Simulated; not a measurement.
# Timings for NaHO: PBE and HSE06

The system is a periodic cell of composition NaHO. A run at the HSE06 level (12 atoms, 6×4×4 k mesh) needed 92 s, on 2 threads of an Arm Neoverse V1. Every run below took under five minutes.

Starting cell: 12 atoms, space group P1, edges of 3.132, 5.908 and 6.166 Å, angles of 90°, 9.51 Å³ per atom. Relaxation of cell and atoms, computed with an electronic-structure code. Settings: plane waves to 420 eV with PAW; a 6×4×4 k mesh; no spin polarisation. PBE-D3(BJ) took 2.6 min on 2 threads of an Arm Neoverse V1. Result: relaxed volume 9.46 Å³/atom, gap 3.66 eV.

Another cell: 12 atoms, space group Pbcm, edges of 3.132, 5.908 and 6.166 Å, angles of 90°, 9.51 Å³ per atom. Single point with forces and stress, computed with an electronic-structure code. Settings: plane waves to 420 eV with PAW; a 6×4×4 k mesh; no spin polarisation. HSE06 took 92 s on 2 threads of an Arm Neoverse V1. Result: gap 5.31 eV, pressure −0.3 GPa, largest force 0.615 eV/Å.

The forces show that the atoms are well away from equilibrium.

The HSE06 run was launched with `dft run input.yaml --threads 2 --pin off --max-ram 5120MiB --backend cpu --events-out ev --progress --plain --runs-dir out`.

Times are wall-clock times, each measured once on a shared host, where other jobs can slow it. The program was a development build of December 2026, and later builds may differ in speed. Gaps are read on the k mesh, which can miss the band edges. The results hold for the settings shown, and need not be converged.
